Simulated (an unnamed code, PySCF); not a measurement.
C3H10NO: results and run times by method

C3H10NO (SMILES C[NH2+]COC) has 15 atoms, and is taken here with a charge of +1 and with spin multiplicity 1.

Neighbour distances: C–O 1.39 to 1.42 Å, C–N 1.48 to 1.49 Å, N–H 1.03 Å, C–H 1.09 to 1.10 Å. Single points, computed with the unnamed code. Each one ran with 2 threads of an AMD EPYC (Zen 3).

Method     Basis                     Energy (hartree)  Wall time  Notes
r²SCAN-D4  def2-SVP (120 functions)  −249.71538        5.4 s      no search from other starts
HF         STO-3G (35 functions)     −245.46098        1.1 s

No cost ratio is given, since the runs differ in settings.

Another geometry was used too. Neighbour distances: C–O 1.39 to 1.42 Å, C–N 1.47 to 1.49 Å, N–H 1.03 Å, C–H 1.09 to 1.10 Å. NMR calculation, run with PySCF 2.14.0 (with in-house routines). Settings: pcSseg-1 (135 functions); density fitting; LC-ωPBE. Result: mean C shielding 131.0 ppm, mean H shielding 27.56 ppm, HOMO–LUMO gap 13.30 eV.

The r²SCAN-D4/def2-SVP run was launched with:
    dft run input.yaml --threads 2 --pin off --max-ram 4350MiB --events-out events.jsonl --progress --plain --runs-dir runs

Times are wall-clock times, each measured once on a host shared with other jobs, which makes it rough. The unnamed code was a development build of December 2026, and later builds may differ in speed. Unless noted, its times include a search for a lower state from other starts. Results belong to these settings; their convergence is not shown here.
